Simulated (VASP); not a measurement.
# PuSe2: results and run times by method

The system is a crystal of composition PuSe2. A run at the r²SCAN level (3 atoms, 10×10×4 k mesh) finished in 21 min in VASP, with 1 MPI rank on an Intel Xeon 6975P-C (Granite Rapids).

Cell: 3 atoms, space group P-3m1, edges of 4.172, 4.172 and 7.812 Å, angles of 90°, 90° and 120°, 39.25 Å³ per atom. Single points with forces and stress, run with VASP 6.6.1. Settings: a 10×10×4 k mesh.

| Method | Basis | Gap (eV) | Pressure (GPa) | Largest force (eV/Å) | Net moment (μB) | Wall time | Hardware | Notes |
| --- | --- | --- | --- | --- | --- | --- | --- | --- |
| PBE | PAW (Pu, Se), 500 eV | none | −2.6 | 0.313 | – | 2.7 min | 1 MPI rank, Intel Xeon Platinum 8488C (Sapphire Rapids) | no spin polarisation |
| PBEsol | PAW (Pu, Se), 500 eV | none | −2.4 | 0.394 | 4.00 | 4.5 min | 1 MPI rank, AMD EPYC 7R13 (Zen 3) | spin-polarised; also populations |
| r²SCAN | PAW (Pu, Se), 800 eV | none | 0.0 | 0.006 | 4.00 | 21 min | 1 MPI rank, Intel Xeon 6975P-C (Granite Rapids) | spin-polarised; also populations |

No ratio to PBE is drawn for r²SCAN, since the runs differ in hardware and settings. The time of r²SCAN includes a first step with PBE, which took 6.2 min. A busy host probably lengthened the run of PBEsol.

Each step of the r²SCAN run was launched with `mpirun -np 1 vasp_std > vasp.out`.

Each time is the wall time of a single run on a shared host, where other jobs can slow it. Some runs may not have reached the lowest state. The results hold for the settings shown, and need not be converged.
